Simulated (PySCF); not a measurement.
# C2H6LiSe2 at 2 levels of theory: results, times and hardware

C2H6LiSe2 has 11 atoms, and is taken here with a charge of +1 and with spin multiplicity 1. A run at the PBE0-D3(BJ)/def2-TZVP level (208 basis functions) took 10 s in PySCF, on 1 thread of an Arm Neoverse V1. Every run below took under a minute.

Neighbour distances: Se–Se 2.36 Å, C–Se 1.95 Å, Li–Se 2.54 to 2.55 Å, C–H 1.10 Å. Single points, run with PySCF 2.14.0 (with in-house routines). Settings: def2-TZVP (208 functions); density fitting. Each run used 1 thread of an Arm Neoverse V1.
- M06-2X: 18 s; energy −4890.31836 hartree, HOMO–LUMO gap 7.11 eV
- PBE0-D3(BJ): 10 s; energy −4889.63952 hartree, HOMO–LUMO gap 5.20 eV

No ratio is drawn from the two times, since the runs differ in settings.

Each time is the wall time of a single run on a shared host, where other jobs can slow it. The results hold for the settings shown, and need not be converged.
